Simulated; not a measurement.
# Timings for TaSCl3: PBE, PBE0 and more

TaSCl3 has 5 atoms, and is taken here as neutral and with spin multiplicity 3, which need not be its ground state. A run at the PBE0-D4/def2-TZVP level (188 basis functions) finished in 35 s, on 4 threads of an Arm Neoverse V1. Every run below took under a minute.

Neighbour distances: Ta–Cl 2.29 Å, Ta–S 2.15 Å. Single points, run with an electronic-structure code. Settings: def2-TZVP (188 functions); unrestricted; no search from other starts; core potential. Each run used 4 threads of an Arm Neoverse V1.

| Method | Energy (hartree) | Wall time | Notes |
| --- | --- | --- | --- |
| PBE-D4 | −1835.33576 | 32 s | started from an earlier run |
| r²SCAN-D4 | −1835.94619 | 37 s | started from an earlier run |
| PBE0-D4 | −1835.42881 | 35 s |  |

No ratio to PBE-D4 is drawn for r²SCAN-D4 or PBE0-D4, because of different settings or a start from an earlier run.

The PBE0-D4 run was launched with `dft run in.yaml --threads 4 --pin off --events-out ev --progress --plain --max-ram 3916MiB`.

Times are wall-clock times, each measured once on a host shared with other jobs, which makes it rough. The program was a development build of December 2026, and later builds may differ in speed. The results hold for the settings shown, and need not be converged.
